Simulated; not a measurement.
# The cost of calculations on BBr3

BBr3 has 4 atoms, and is taken here as neutral and with spin multiplicity 3, which need not be its ground state. A run at the PBE0-D4/def2-TZVP level (175 basis functions) needed 11 s, on 2 threads of an Intel Xeon Platinum 8488C (Sapphire Rapids). Every run below took under a minute.

Neighbour distances: B–Br 1.90 Å. Single points, computed with an electronic-structure code. Settings: def2-TZVP (175 functions); unrestricted; no search from other starts. Hardware for each run: 2 threads of an Intel Xeon Platinum 8488C (Sapphire Rapids).
- PBE-D4 (started from an earlier run): 4.3 s; energy −7746.08713 hartree
- r²SCAN-D4 (started from an earlier run): 10 s; energy −7747.21607 hartree
- PBE0-D4: 11 s; energy −7746.34503 hartree

No ratio to PBE-D4 is drawn for r²SCAN-D4 or PBE0-D4, because of different settings or a start from an earlier run.

The PBE0-D4 run was launched with `dft run in.yaml --threads 2 --pin off --events-out ev --progress --plain --max-ram 4352MiB`.

Each time is the wall time of a single run on a shared host, where other jobs can slow it. The program was a development build of December 2026, and later builds may differ in speed. The results hold for the settings shown, and need not be converged.
